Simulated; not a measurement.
CH4OS2W at 2 levels of theory: results, times and hardware

CH4OS2W has 9 atoms, and is taken here with a charge of +1 and with spin multiplicity 2. A run at the B2GP-PLYP/def2-mTZVPP level (153 basis functions) needed 10 s, on 4 threads of an Arm Neoverse V2. Every run below took under a minute.

Neighbour distances include: W–S 2.13 Å, W–O 1.87 Å, W–C 2.09 Å, O–H 0.96 Å. Single point, computed with an electronic-structure code. Settings: def2-TZVPD (248 functions); unrestricted; core potential. PBE0 took 46 s on 2 threads of an Arm Neoverse V1. Result: energy −978.70278 hartree.

Another geometry was used too. Neighbour distances include: W–S 2.12 Å, W–O 1.87 Å, W–C 2.10 Å, O–H 0.96 Å. Single point, run with an electronic-structure code. Settings: def2-mTZVPP (153 functions); unrestricted; core potential. B2GP-PLYP (12 frozen orbitals) took 10 s on 4 threads of an Arm Neoverse V2. Result: energy −978.37327 hartree.

⟨S²⟩ of the unrestricted determinant reaches 0.91, against 0.75 for a pure spin state.

The B2GP-PLYP/def2-mTZVPP run was launched with:
    dft run in.yaml --threads 4 --pin off --events-out ev --progress --plain --max-ram 10444MiB

Times are wall-clock times, each measured once on a shared host, where other jobs can slow it. The program was a development build of December 2026, and later builds may differ in speed. Unless noted, its times include a search for a lower state from other starts. Results belong to these settings; their convergence is not shown here.
